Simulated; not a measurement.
# The cost of calculations on C5H3N3O

C5H3N3O (SMILES N#Cc1ncc(C=O)[nH]1) has 12 atoms, and is taken here as neutral and with spin multiplicity 1. A run at the CCSD(T)/def2-SVP level (141 basis functions) needed 71 s, on 2 threads of an Arm Neoverse V2. Every run below took under five minutes.

Neighbour distances include: C–O 1.21 Å, C–N 1.16 to 1.37 Å, C–C 1.40 to 1.46 Å, N–H 1.02 Å. Single points, run with an electronic-structure code. Each one ran with 2 threads of an Arm Neoverse V2.

| Method | Basis | Energy (hartree) | Correlation energy (hartree) | Wall time | Notes |
| --- | --- | --- | --- | --- | --- |
| MP2 | def2-TZVPP (321 functions) | −431.01232 | −1.58001 | 19 s | 9 frozen orbitals |
| CCSD(T) | def2-SVP (141 functions) | −430.30926 | −1.37000 | 71 s | 9 frozen orbitals |

No cost ratio is given, since the runs differ in settings.

Another geometry was used too. Neighbour distances include: C–O 1.21 Å, C–N 1.15 to 1.37 Å, C–C 1.39 to 1.45 Å, N–H 1.01 Å. Single point, computed with an electronic-structure code. Settings: def2-SVP (141 functions); no search from other starts. r²SCAN-D4 took 3.6 s on 2 threads of an Arm Neoverse V2. Result: energy −431.23418 hartree, HOMO–LUMO gap 3.46 eV.

The CCSD(T)/def2-SVP run was launched with `dft run input.yaml --threads 2 --pin off --max-ram 5220MiB --events-out events.jsonl --progress --plain --runs-dir runs`.

Times are wall-clock times, each measured once on a host shared with other jobs, which makes it rough. The program was a development build of December 2026, and later builds may differ in speed. Unless noted, its times include a search for a lower state from other starts. Results belong to these settings; their convergence is not shown here.
